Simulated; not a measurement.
# ScS: results and run times by method

ScS has 2 atoms, and is taken here as neutral and with spin multiplicity 2. A run at the CCSD(T)/def2-QZVPP level (163 basis functions) finished in 20 s, on one NVIDIA H100 GPU and 2 threads of an AMD EPYC 7R13 (Zen 3).

Neighbour distances: Sc–S 2.12 Å. Single points, run with an electronic-structure code. Settings: def2-QZVPP (163 functions); unrestricted.

| Method | Energy (hartree) | Correlation energy (hartree) | Wall time | Hardware | Notes |
| --- | --- | --- | --- | --- | --- |
| BLYP | −1158.96641 | – | 9.0 s | 1 × NVIDIA H100 + 2 threads, AMD EPYC 7R13 (Zen 3) |  |
| PBE | −1158.55284 | – | 14 s | 1 × NVIDIA H100 + 2 threads, AMD EPYC 7R13 (Zen 3) |  |
| B97M-V | −1158.63803 | – | 10 s | 1 × NVIDIA H100 + 2 threads, AMD EPYC 7R13 (Zen 3) |  |
| r²SCAN | −1158.87528 | – | 17 s | 1 × NVIDIA H100 + 2 threads, AMD EPYC 7R13 (Zen 3) |  |
| HF | −1157.33804 | – | 27 s | 1 thread, AMD EPYC 7R13 (Zen 3) |  |
| B3LYP | −1158.97074 | – | 3.4 s | 1 × NVIDIA H100 + 2 threads, AMD EPYC 7R13 (Zen 3) |  |
| PBE0 | −1158.60406 | – | 7.5 s | 1 × NVIDIA H100 + 2 threads, AMD EPYC 7R13 (Zen 3) |  |
| ωB97M-V | −1158.85762 | – | 11 s | 1 × NVIDIA H100 + 2 threads, AMD EPYC 7R13 (Zen 3) |  |
| B2PLYP | −1158.58378 | – | 6.0 s | 1 × NVIDIA H100 + 2 threads, AMD EPYC 7R13 (Zen 3) | 14 frozen orbitals |
| CCSD(T) | −1157.61872 | −0.28066 | 20 s | 1 × NVIDIA H100 + 2 threads, AMD EPYC 7R13 (Zen 3) | 14 frozen orbitals |

No ratio to PBE is drawn for the higher levels, because of searches for a lower state. A busy host probably lengthened the run of PBE0.

The CCSD(T) run was launched with `dft run in.yaml --threads 2 --pin off --events-out ev --progress --plain --max-ram 16896MiB --backend cuda --devices 0, --max-vram 18GiB`.

Times are wall-clock times, each measured once on a host shared with other jobs, which makes it rough. Other jobs may have used the GPU too. The times of the program are those of a development build of December 2026. Unless noted, its times include a search for a lower state from other starts. Results belong to these settings; their convergence is not shown here.
